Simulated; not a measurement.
# Timings for C3H9AlF2O: r²SCAN and PBE0

C3H9AlF2O (SMILES CC(F)[O+]([AlH3-])CF) has 16 atoms, and is taken here as neutral and with spin multiplicity 3, which need not be its ground state. A run at the PBE0/def2-SVPD level (225 basis functions) needed 47 s, on 4 threads of an Arm Neoverse V1. Every run below took under a minute.

Neighbour distances include: Al–O 2.08 Å, C–F 1.36 to 1.37 Å, C–O 1.42 to 1.44 Å, C–C 1.50 Å. Single point, run with an electronic-structure code. Settings: def2-SVPD (225 functions); unrestricted. PBE0 took 47 s on 4 threads of an Arm Neoverse V1. Result: energy −635.95432 hartree.

Another geometry was used too. Neighbour distances include: Al–O 1.96 Å, C–F 1.36 to 1.37 Å, C–O 1.39 to 1.40 Å, C–C 1.51 Å. Single point, run with an electronic-structure code. Settings: def2-SVP (147 functions); unrestricted; no search from other starts. r²SCAN-D4 took 6.0 s on 4 threads of an Arm Neoverse V1. Result: energy −636.22291 hartree.

The PBE0/def2-SVPD run was launched with `dft run input.yaml --threads 4 --pin off --max-ram 7830MiB --events-out events.jsonl --progress --plain --runs-dir runs`.

Each time is the wall time of a single run on a host shared with other jobs, which makes it rough. The program was a development build of December 2026, and later builds may differ in speed. Unless noted, its times include a search for a lower state from other starts. Results belong to these settings; their convergence is not shown here.
